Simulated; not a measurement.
How long does CCSD(T) take for C2H6BNSe?

C2H6BNSe (SMILES CBNC=[Se]) has 11 atoms, and is taken here as neutral and with spin multiplicity 1. A run at the CCSD(T)/def2-TZVPP level (256 basis functions) needed 3.7 min, on 4 threads of an Arm Neoverse V2.

Neighbour distances include: C–Se 1.77 Å, C–N 1.35 Å, B–N 1.43 Å, B–C 1.56 Å. Single points, run with an electronic-structure code. Hardware for each run: 4 threads of an Arm Neoverse V2.

Method     Basis                       Energy (hartree)  Correlation energy (hartree)  HOMO–LUMO gap (eV)  Dipole (D)  Wall time  Notes
PBE-D4     def2-TZVPP (256 functions)  −2560.50149       –                             2.10                2.58        2.6 s      also forces
r²SCAN-D4  def2-TZVPP (256 functions)  −2560.96465       –                             2.44                2.92        4.9 s      also forces
B3LYP-D4   def2-TZVPP (256 functions)  −2561.13182       –                             3.64                2.78        4.6 s      also forces
PBE0-D4    def2-TZVPP (256 functions)  −2560.59508       –                             4.05                –           3.0 s
ωB97X-V    def2-TZVPP (256 functions)  −2560.79890       –                             8.39                –           8.0 s
B2PLYP     def2-TZVPP (256 functions)  −2560.55014       –                             –                   –           6.5 s      13 frozen orbitals
MP2        def2-QZVPP (497 functions)  −2559.60790       −1.25470                      –                   –           31 s       13 frozen orbitals
CCSD(T)    def2-TZVPP (256 functions)  −2559.28386       −0.98535                      –                   –           3.7 min    13 frozen orbitals

At the same numerical settings on the same kind of machine, r²SCAN-D4/def2-TZVPP took about 1.9 times as long as PBE-D4/def2-TZVPP, and B3LYP-D4/def2-TZVPP about 1.8 times. No ratio to PBE-D4/def2-TZVPP is drawn for the other higher levels, since the runs differ in settings.

The CCSD(T)/def2-TZVPP run was launched with:
    dft run in.yaml --threads 4 --pin off --events-out ev --progress --plain --max-ram 10444MiB

Each time is the wall time of a single run on a host shared with other jobs, which makes it rough. The times of the program are those of a development build of December 2026. Unless noted, its times include a search for a lower state from other starts. Results belong to these settings; their convergence is not shown here.
